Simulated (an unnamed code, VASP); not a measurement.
# The cost of calculations on HfN

The system is a crystal of composition HfN. A run at the r²SCAN level (2 atoms, 14×14×12 k mesh) needed 9.6 s in the unnamed code, on 2 threads of an Arm Neoverse V2.

Cell: 2 atoms, space group P-6m2, edges of 3.099, 3.099 and 2.913 Å, angles of 90°, 90° and 120°, 12.11 Å³ per atom. Single points with forces, stress and populations, computed with the unnamed code. Settings: a 14×14×12 k mesh; no spin polarisation. Hardware for each run: 2 threads of an Arm Neoverse V2.
- LDA (plane waves to 420 eV with PAW): 4.4 s; no gap, pressure −13.8 GPa
- PBEsol (plane waves to 420 eV with PAW): 5.0 s; no gap, pressure −7.8 GPa
- r²SCAN (plane waves to 500 eV with PAW; also fields on a grid): 9.6 s; no gap, pressure −4.0 GPa

No ratio to LDA is drawn for r²SCAN, since the runs differ in settings.

Starting cell: 2 atoms, space group P-6m2, edges of 2.976, 2.976 and 2.924 Å, angles of 90°, 90° and 120°, 11.22 Å³ per atom. Relaxation of cell and atoms, run with VASP 6.6.1. Settings: plane waves to 660 eV with PAW (Hf_pv, N); a 6×6×6 k mesh; no spin polarisation; r²SCAN. Result: relaxed volume 11.82 Å³/atom, no gap.

r²SCAN includes a first relaxation with PBE.

The r²SCAN (unnamed code) run was launched with `dft run input.yaml --threads 2 --pin off --max-ram 2662MiB --backend cpu --events-out ev --progress --plain --runs-dir out`.

Each time is the wall time of a single run on a host shared with other jobs, which makes it rough. The unnamed code was a development build of December 2026, and later builds may differ in speed. Results belong to these settings; their convergence is not shown here.
